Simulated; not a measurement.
# The cost of calculations on AlSiH5S

AlSiH5S has 8 atoms, and is taken here as neutral and with spin multiplicity 1. A run at the CCSD(T)/def2-TZVPP level (196 basis functions) finished in 39 s, on 2 threads of an Arm Neoverse V1.

Neighbour distances: Al–S 2.26 Å, S–H 1.35 Å, Si–H 1.48 to 1.50 Å. No bond of normal length joins SiH4 and AlHS, which come within 2.36 Å. Single points, computed with an electronic-structure code. Settings: def2-TZVPP (196 functions). Hardware for each run: 2 threads of an Arm Neoverse V1.

| Method | Energy (hartree) | Correlation energy (hartree) | HOMO–LUMO gap (eV) | Wall time | Notes |
| --- | --- | --- | --- | --- | --- |
| PBE-D4 | −932.68424 | – | – | 2.4 s |  |
| r²SCAN-D4 | −933.05820 | – | – | 4.9 s |  |
| B3LYP-D4 | −933.23010 | – | – | 3.4 s |  |
| PBE0-D4 | −932.77001 | – | 4.66 | 4.4 s |  |
| ωB97M-V | −933.07367 | – | – | 12 s |  |
| CCSD(T) | −931.78642 | −0.45921 | – | 39 s | 15 frozen orbitals |

With matching settings and hardware, r²SCAN-D4 took about 2.1 times as long as PBE-D4, ωB97M-V about 4.9 times and CCSD(T) about 17 times.

The CCSD(T) run was launched with `dft run in.yaml --threads 2 --pin off --events-out ev --progress --plain --max-ram 4352MiB`.

Times are wall-clock times, each measured once on a shared host, where other jobs can slow it. The program was a development build of December 2026, and later builds may differ in speed. Unless noted, its times include a search for a lower state from other starts. Results belong to these settings; their convergence is not shown here.
